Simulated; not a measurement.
# How long does CCSD(T) take for C2H3MgO?

C2H3MgO has 7 atoms, and is taken here with a charge of −1 and with spin multiplicity 1. A run at the CCSD(T)/def2-TZVPPD level (200 basis functions) took 2.2 min, on 2 threads of an Intel Xeon at 2.7 GHz. Every run below took under five minutes.

Neighbour distances include: Mg–C 2.19 Å, C–O 1.29 to 1.56 Å, C–C 1.46 Å, Mg–H 1.78 to 1.79 Å. Single points, computed with an electronic-structure code. Settings: def2-TZVPPD (200 functions). Hardware for each run: 2 threads of an Intel Xeon at 2.7 GHz.

| Method | Energy (hartree) | Correlation energy (hartree) | HOMO–LUMO gap (eV) | Wall time | Notes |
| --- | --- | --- | --- | --- | --- |
| PBE-D4 | −352.96155 | – | – | 3.7 s |  |
| r²SCAN-D4 | −353.14943 | – | – | 6.5 s |  |
| B3LYP-D4 | −353.29794 | – | – | 5.5 s |  |
| PBE0-D4 | −352.97715 | – | 5.17 | 4.8 s |  |
| ωB97M-V | −353.19643 | – | – | 14 s |  |
| CCSD(T) | −352.70498 | −0.83100 | – | 2.2 min | 4 frozen orbitals |

On like hardware and at like settings, r²SCAN-D4 took about 1.8 times as long as PBE-D4, ωB97M-V about 3.8 times and CCSD(T) about 36 times.

The CCSD(T) run was launched with `dft run in.yaml --threads 2 --pin off --events-out ev --progress --plain --max-ram 4352MiB`.

Each time is the wall time of a single run on a shared host, where other jobs can slow it. The times of the program are those of a development build of December 2026. Unless noted, its times include a search for a lower state from other starts. The results hold for the settings shown, and need not be converged.
